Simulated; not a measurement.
# CH5BO: results and run times by method

CH5BO has 8 atoms, and is taken here as neutral and with spin multiplicity 1. A run at the CCSD(T)/def2-TZVPP level (163 basis functions) took 18 s, on 2 threads of an Arm Neoverse V2.

Neighbour distances: B–O 1.20 Å, C–H 1.09 Å, B–H 1.17 Å. No bond of normal length joins BHO and CH4, which come within 3.02 Å. Single points, run with an electronic-structure code. Hardware for each run: 2 threads of an Arm Neoverse V2.

| Method | Basis | Energy (hartree) | Correlation energy (hartree) | HOMO–LUMO gap (eV) | Wall time | Notes |
| --- | --- | --- | --- | --- | --- | --- |
| BLYP-D4 | def2-TZVPP (163 functions) | −141.24370 | – | – | 1.1 s |  |
| PBE-D4 | def2-TZVPP (163 functions) | −141.09638 | – | – | 0.95 s |  |
| B97M-V | def2-TZVPP (163 functions) | −141.26791 | – | – | 4.4 s |  |
| r²SCAN-D4 | def2-TZVPP (163 functions) | −141.19607 | – | – | 1.9 s |  |
| B3LYP-D4 | def2-TZVPP (163 functions) | −141.30126 | – | – | 1.2 s |  |
| PBE0-D4 | def2-TZVPP (163 functions) | −141.10716 | – | 10.33 | 1.3 s |  |
| ωB97M-V | def2-TZVPP (163 functions) | −141.21318 | – | – | 3.8 s |  |
| B2PLYP | def2-TZVPP (163 functions) | −141.17015 | – | – | 2.2 s | 3 frozen orbitals |
| MP2 | def2-QZVPP (321 functions) | −140.99480 | −0.56506 | – | 7.5 s | 3 frozen orbitals |
| RPA@PBE | def2-TZVPP (163 functions) | −141.26738 | −0.87381 | – | 2.3 s | 3 frozen orbitals |
| CCSD(T) | def2-TZVPP (163 functions) | −140.99522 | −0.57289 | – | 18 s | 3 frozen orbitals |

With matching settings and hardware, B2PLYP/def2-TZVPP took about 2.1 times as long as BLYP-D4/def2-TZVPP, RPA@PBE/def2-TZVPP about 2.2 times and CCSD(T)/def2-TZVPP about 17 times. No ratio to BLYP-D4/def2-TZVPP is drawn for MP2/def2-QZVPP, since the runs differ in settings.

The CCSD(T)/def2-TZVPP run was launched with `dft run in.yaml --threads 2 --pin off --events-out ev --progress --plain --max-ram 4352MiB`.

Times are wall-clock times, each measured once on a host shared with other jobs, which makes it rough. The program was a development build of December 2026, and later builds may differ in speed. Unless noted, its times include a search for a lower state from other starts. Results belong to these settings; their convergence is not shown here.
